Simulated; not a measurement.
Timings for In5Ga3P8: PBEsol and HSE06

The system is a periodic cell of composition In5Ga3P8. A run at the HSE06 level (64 atoms, 1×1×1 k mesh) needed 1.7 min, on one NVIDIA H100 GPU and 4 threads of an AMD EPYC 7R13 (Zen 3). Every run below took under five minutes.

Cell: 64 atoms, space group P1, edges of 11.424 Å, angles of 90°, 23.30 Å³ per atom. Single point with forces, populations, fields on a grid and analysis of states, run with an electronic-structure code. Settings: plane waves to 420 eV with PAW; a 1×1×1 k mesh; no spin polarisation. HSE06 took 1.7 min on one NVIDIA H100 GPU and 4 threads of an AMD EPYC 7R13 (Zen 3). Result: gap 1.75 eV, largest force 0.124 eV/Å.

Starting cell: 64 atoms, space group P1, edges of 11.422 Å, angles of 90°, 23.28 Å³ per atom. Relaxation of the atoms and part of the cell, computed with an electronic-structure code. Further output: populations. Settings: plane waves to 420 eV with PAW; a 1×1×1 shifted k mesh; no spin polarisation; symmetry off. PBEsol took 40 s on one NVIDIA H100 GPU and 4 threads of an AMD EPYC 7R13 (Zen 3). Result: relaxed volume 23.30 Å³/atom, gap 1.55 eV.

A busy host probably lengthened the run of PBEsol.

The HSE06 run was launched with:
    dft run in.yaml --threads 4 --pin off --max-ram 61750MiB --runs-dir r --events-out ev --progress --plain --backend cuda --devices 0, --max-vram 37GiB

Times are wall-clock times, each measured once on a shared host, where other jobs can slow it. Other jobs may have used the GPU too. The program was a development build of December 2026, and later builds may differ in speed. Gaps are read on the k mesh, which can miss the band edges. The results hold for the settings shown, and need not be converged.
